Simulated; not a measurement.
# Timings for BSi6N3H18: BLYP, CCSD(T) and more

BSi6N3H18 (SMILES [SiH3]N([SiH3])B(N([SiH3])[SiH3])N([SiH3])[SiH3]) has 28 atoms, and is taken here as neutral and with spin multiplicity 1. A run at the CCSD(T)/def2-TZVPP level (628 basis functions) finished in 9.4 min, on one NVIDIA H100 GPU and 5 threads of an AMD EPYC 7R13 (Zen 3). Every run below took under ten minutes.

Neighbour distances: Si–N 1.74 Å, B–N 1.45 Å, Si–H 1.48 to 1.49 Å. Single points, computed with an electronic-structure code. Each one ran with one NVIDIA H100 GPU and 5 threads of an AMD EPYC 7R13 (Zen 3).

| Method | Basis | Energy (hartree) | Correlation energy (hartree) | HOMO–LUMO gap (eV) | Dipole (D) | Wall time | Notes |
| --- | --- | --- | --- | --- | --- | --- | --- |
| BLYP-D4 | def2-TZVPP (628 functions) | −1937.18362 | – | 5.37 | – | 9.6 s |  |
| revPBE-D4 | def2-TZVPP (628 functions) | −1936.87354 | – | 5.39 | – | 9.0 s |  |
| B97M-V | def2-TZVPP (628 functions) | −1936.78474 | – | 5.84 | – | 10 s |  |
| r²SCAN-D4 | def2-TZVPP (628 functions) | −1936.97462 | – | 5.89 | 0.12 | 11 s | also forces |
| HSE06-D4 | def2-TZVPP (628 functions) | −1936.23554 | – | 6.63 | – | 12 s |  |
| PBE0-D4 | def2-TZVPP (628 functions) | −1936.28923 | – | 7.40 | – | 12 s |  |
| r²SCAN0-D4 | def2-TZVPP (628 functions) | −1936.94041 | – | 7.77 | – | 13 s |  |
| PBE-QIDH | def2-TZVPP (628 functions) | −1935.73863 | – | – | – | 13 s | 34 frozen orbitals |
| MP2 | def2-QZVPP (1188 functions) | −1934.15085 | −1.59646 | – | – | 59 s | 34 frozen orbitals |
| RPA@PBE | def2-TZVPP (628 functions) | −1935.02025 | −2.68669 | – | – | 10 s | 34 frozen orbitals |
| CCSD(T) | def2-TZVPP (628 functions) | −1934.17408 | −1.68464 | – | – | 9.4 min | 34 frozen orbitals |

No ratio to BLYP-D4/def2-TZVPP is drawn for the higher levels, because of different settings or a GPU on a shared host. A busy host probably lengthened several of these runs.

The CCSD(T)/def2-TZVPP run was launched with `dft run in.yaml --threads 5 --pin off --events-out ev --progress --plain --max-ram 66560MiB --backend cuda --devices 0, --max-vram 37GiB`.

Each time is the wall time of a single run on a shared host, where other jobs can slow it. Other jobs may have used the GPU too. The times of the program are those of a development build of December 2026. Unless noted, its times include a search for a lower state from other starts. The results hold for the settings shown, and need not be converged.
